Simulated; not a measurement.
C5H7ClSi: results and run times by method

C5H7ClSi (SMILES CC1=C(Cl)[SiH2]C=C1) has 14 atoms, and is taken here as neutral and with spin multiplicity 1. A run at the r²SCAN-D4/def2-SVP level (141 basis functions) finished in 3.6 s, on 2 threads of an Intel Xeon Platinum 8259CL (Cascade Lake). Every run below took under ten seconds.

Neighbour distances include: C–Cl 1.72 Å, Si–C 1.88 to 1.90 Å, C–C 1.34 to 1.49 Å, Si–H 1.46 Å. Single points, computed with an electronic-structure code. Hardware for each run: 2 threads of an Intel Xeon Platinum 8259CL (Cascade Lake).

Method     Basis                     Energy (hartree)  HOMO–LUMO gap (eV)  Wall time  Notes
r²SCAN-D4  def2-SVP (141 functions)  −943.85284        3.24                3.6 s      no search from other starts
HF         STO-3G (50 functions)     −931.25271        –                   0.56 s

No cost ratio is given, since the runs differ in settings.

The r²SCAN-D4/def2-SVP run was launched with:
    dft run input.yaml --threads 2 --pin off --max-ram 5220MiB --events-out events.jsonl --progress --plain --runs-dir runs

Each time is the wall time of a single run on a host shared with other jobs, which makes it rough. The program was a development build of December 2026, and later builds may differ in speed. Unless noted, its times include a search for a lower state from other starts. Results belong to these settings; their convergence is not shown here.
